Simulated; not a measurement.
# Hf31InO63: results and run times by method

The system is a supercell of composition Hf31InO63. A run at the HSE06 level (95 atoms, 1×1×1 shifted k mesh) finished in 2.7 min, on one NVIDIA GB300 GPU and 8 threads of an Arm Neoverse V2. Every run below took under five minutes.

Cell: 95 atoms, edges of 10.192, 10.353 and 10.541 Å, angles of 90°, 99.6° and 90°, 11.54 Å³ per atom. Single points with forces, populations and analysis of states, computed with an electronic-structure code. Settings: a 1×1×1 shifted k mesh; spin-polarised; symmetry off.

| Method | Basis | Gap (eV) | Largest force (eV/Å) | Net moment (μB) | Wall time | Hardware |
| --- | --- | --- | --- | --- | --- | --- |
| PBE | PAW, 420 eV | 0.91 | 0.264 | 1.00 | 14 s | 1 × NVIDIA H100 + 4 threads, AMD EPYC 7R13 (Zen 3) |
| r²SCAN | PAW, 500 eV | 1.28 | 0.211 | 1.00 | 17 s | 1 × NVIDIA GB300 + 8 threads, Arm Neoverse V2 |
| HSE06 | PAW, 420 eV | 1.86 | 0.217 | 1.00 | 2.7 min | 1 × NVIDIA GB300 + 8 threads, Arm Neoverse V2 |

No ratio to PBE is drawn for r²SCAN or HSE06, since the runs differ in hardware or settings. From PBE to HSE06 the gap goes from 0.91 to 1.86 eV.

The HSE06 run was launched with `dft run in.yaml --threads 8 --pin off --max-ram 118750MiB --runs-dir r --events-out ev --progress --plain --backend cuda --devices 0,`.

Each time is the wall time of a single run on a host shared with other jobs, which makes it rough. Other jobs may have used the GPU too. The times of the program are those of a development build of December 2026. With spin, its times can include a search for a lower state. Gaps lie between the cell's highest filled and lowest empty level on the k mesh. The results hold for the settings shown, and need not be converged.
